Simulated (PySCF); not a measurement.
# C6H8N3: results and run times by method

C6H8N3 (SMILES Cn1cc[n+](C)c1C#N) has 17 atoms, and is taken here with a charge of +1 and with spin multiplicity 1. A TDDFT calculation at the HSE06/def2-SVPD level (244 basis functions) needed 81 s in PySCF, on 1 thread of an Arm Neoverse V2. Every run below took under five minutes.

Neighbour distances: C–N 1.14 to 1.44 Å, C–C 1.37 to 1.41 Å, C–H 1.07 to 1.09 Å. TDDFT calculations with polarisability, computed with PySCF 2.14.0 (with in-house routines). Settings: def2-SVPD (244 functions); density fitting. Each one ran with 1 thread of an Arm Neoverse V2.
- HSE06 (6 singlets and 2 triplets; Tamm–Dancoff): 81 s; lowest singlet excitation 5.68 eV, HOMO–LUMO gap 5.17 eV
- PBE0 (6 singlets and 2 triplets): 47 s; lowest singlet excitation 5.40 eV, HOMO–LUMO gap 5.94 eV

No cost ratio is given, since the runs differ in settings.

Times are wall-clock times, each measured once on a host shared with other jobs, which makes it rough. Results belong to these settings; their convergence is not shown here.
